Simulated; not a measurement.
# The cost of calculations on CHLiOSi

CHLiOSi has 5 atoms, and is taken here as neutral and with spin multiplicity 3, which need not be its ground state. A run at the PBE0/def2-TZVPD level (146 basis functions) took 12 s, on 1 thread of an Intel Xeon 6975P-C (Granite Rapids). Every run below took under a minute.

Neighbour distances include: Si–C 1.77 Å, Li–Si 2.86 Å, C–O 1.21 Å, Li–O 1.87 Å. Single point, run with an electronic-structure code. Settings: def2-TZVPD (146 functions); unrestricted. PBE0 took 12 s on 1 thread of an Intel Xeon 6975P-C (Granite Rapids). Result: energy −410.62389 hartree.

Another geometry was used too. Neighbour distances include: Si–C 1.76 Å, Li–Si 2.48 Å, C–O 1.22 Å, Li–O 2.09 Å. Single point, computed with an electronic-structure code. Settings: def2-SVP (60 functions); unrestricted; no search from other starts. r²SCAN-D4 took 7.9 s on 1 thread of an Intel Xeon at 2.5 GHz (Skylake/Cascade Lake). Result: energy −410.58798 hartree.

A busy host probably lengthened the run of r²SCAN-D4.

The PBE0/def2-TZVPD run was launched with `dft run input.yaml --threads 1 --pin off --max-ram 2610MiB --events-out events.jsonl --progress --plain --runs-dir runs`.

Each time is the wall time of a single run on a host shared with other jobs, which makes it rough. The program was a development build of December 2026, and later builds may differ in speed. Unless noted, its times include a search for a lower state from other starts. The results hold for the settings shown, and need not be converged.
